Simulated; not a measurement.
# Timings for Mg10Ga2O12: r²SCAN and HSE06

The system is a supercell of composition Mg10Ga2O12. A run at the HSE06 level (24 atoms, 1×1×1 shifted k mesh) needed 6.3 s, on one NVIDIA H100 GPU and 4 threads of an AMD EPYC 7R13 (Zen 3).

Cell: 24 atoms, edges of 5.960, 5.960 and 8.940 Å, angles of 60°, 9.36 Å³ per atom. Single points with forces, populations and analysis of states, run with an electronic-structure code. Settings: a 1×1×1 shifted k mesh; no spin polarisation; symmetry off.

| Method | Basis | Gap (eV) | Largest force (eV/Å) | Wall time | Hardware |
| --- | --- | --- | --- | --- | --- |
| r²SCAN | PAW, 500 eV | 2.88 | 0.336 | 6.4 s | 4 threads, AMD EPYC 7R13 (Zen 3) |
| HSE06 | PAW, 420 eV | 3.51 | 0.410 | 6.3 s | 1 × NVIDIA H100 + 4 threads, AMD EPYC 7R13 (Zen 3) |

No cost ratio is given, since the runs differ in hardware and settings. At one k point in this cell, the results of HSE06 may be off.

The HSE06 run was launched with `dft run in.yaml --threads 4 --pin off --max-ram 38950MiB --runs-dir r --events-out ev --progress --plain --backend cuda --devices 0, --max-vram 37GiB`.

Times are wall-clock times, each measured once on a host shared with other jobs, which makes it rough. Other jobs may have used the GPU too. The times of the program are those of a development build of December 2026. Gaps lie between the cell's highest filled and lowest empty level on the k mesh. The 1×1×1 mesh is coarse, and a denser one would cost more. The results hold for the settings shown, and need not be converged.
